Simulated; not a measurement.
# Cu3Al2: results and run times by method

Cu3Al2 has 5 atoms, and is taken here with a charge of +1 and with spin multiplicity 3, which need not be its ground state. A run at the HSE06-D4/def2-TZVP level (209 basis functions) took 15 s, on 4 threads of an Arm Neoverse V1, building on an earlier run.

Neighbour distances: Cu–Cu 2.40 Å, Cu–Al 2.41 to 2.43 Å. Single points, computed with an electronic-structure code. Settings: unrestricted; no search from other starts. Each run used 4 threads of an Arm Neoverse V1.

| Method | Basis | Energy (hartree) | Wall time | Notes |
| --- | --- | --- | --- | --- |
| PBE-D4 | def2-TZVP (209 functions) | −5405.30038 | 7.0 s | started from an earlier run |
| r²SCAN-D4 | def2-TZVP (209 functions) | −5406.18457 | 23 s | started from an earlier run |
| HF | STO-3G (72 functions) | −5339.43383 | 9.5 s |  |
| HSE06-D4 | def2-TZVP (209 functions) | −5405.28323 | 15 s | started from an earlier run |
| LC-ωPBE | def2-TZVP (209 functions) | −5405.40964 | 29 s | started from an earlier run |
| PBE0-D4 | def2-TZVP (209 functions) | −5405.30272 | 15 s | started from an earlier run |

No ratio to PBE-D4/def2-TZVP is drawn for the higher levels, because of a start from an earlier run. ⟨S²⟩ of the unrestricted determinant reaches 6.49, against 2.00 for a pure spin state.

The HSE06-D4/def2-TZVP run was launched with `dft run in.yaml --threads 4 --pin off --events-out ev --progress --plain --max-ram 4787MiB`.

Times are wall-clock times, each measured once on a shared host, where other jobs can slow it. The program was a development build of December 2026, and later builds may differ in speed. The results hold for the settings shown, and need not be converged.
